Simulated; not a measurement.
# How long does RPA@r²SCAN take for C2H7BS?

C2H7BS (SMILES BCCS) has 11 atoms, and is taken here as neutral and with spin multiplicity 3, which need not be its ground state. A run at the RPA@r²SCAN/aug-cc-pVTZ level (349 basis functions) finished in 3.7 min, on 2 threads of an Arm Neoverse V1.

Neighbour distances include: C–S 1.80 Å, C–C 1.53 Å, B–C 1.52 Å, S–H 1.37 Å. The geometry need not be a minimum. Single point, run with an electronic-structure code. Settings: aug-cc-pVTZ (349 functions); unrestricted; scalar-relativistic. RPA@r²SCAN (8 frozen orbitals) took 3.7 min on 2 threads of an Arm Neoverse V1. Result: energy −503.90938 hartree, correlation energy −1.13444 hartree.

Another geometry was used too. Neighbour distances include: C–S 1.80 Å, C–C 1.50 Å, B–C 1.53 Å, S–H 1.39 Å. The geometry need not be a minimum. Single point, run with an electronic-structure code. Settings: 6-31G (54 functions); unrestricted; density fitting. RPA@HF (8 frozen orbitals) took 2.2 s on 2 threads of an Arm Neoverse V1. Result: energy −502.02901 hartree, correlation energy −0.33722 hartree.

The RPA@r²SCAN/aug-cc-pVTZ run was launched with `dft run in.yaml --threads 2 --pin off --events-out ev --progress --plain --max-ram 4352MiB`.

Each time is the wall time of a single run on a host shared with other jobs, which makes it rough. The times of the program are those of a development build of December 2026. Unless noted, its times include a search for a lower state from other starts. Results belong to these settings; their convergence is not shown here.
